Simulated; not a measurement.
# The cost of calculations on CH4BrFZn

CH4BrFZn has 8 atoms, and is taken here as neutral and with spin multiplicity 1. A geometry optimisation at the PBE0/def2-SVP level (111 basis functions) needed 55 s, on 4 threads of an Arm Neoverse N1. Every run below took under a minute.

Neighbour distances at the start: Zn–Br 2.39 Å, Zn–C 1.93 Å, F–H 0.91 Å, C–H 1.10 Å. No bond of normal length joins CH3BrZn and HF, which come within 2.81 Å. Geometry optimisation, run with an electronic-structure code. Settings: def2-SVP (111 functions); unrestricted. PBE0 took 55 s on 4 threads of an Arm Neoverse N1. Result: energy −4492.60629 hartree, dipole 1.11 D.

Neighbour distances at the start: Zn–Br 2.39 Å, Zn–C 1.94 Å, F–H 0.92 Å, C–H 1.11 Å. No bond of normal length joins CH3BrZn and HF, which come within 2.80 Å. Geometry optimisation, run with an electronic-structure code. Settings: def2-SVP (111 functions). PBE-D4 took 16 s on 2 threads of an Arm Neoverse V2. Result: energy −4492.48142 hartree, dipole 1.10 D.

The PBE0 run was launched with `dft run input.yaml --threads 4 --pin off --max-ram 5120MiB --backend cpu --events-out ev --progress --plain --runs-dir out`.

Times are wall-clock times, each measured once on a host shared with other jobs, which makes it rough. The times of the program are those of a development build of December 2026. Unless noted, its times include a search for a lower state from other starts. The results hold for the settings shown, and need not be converged.
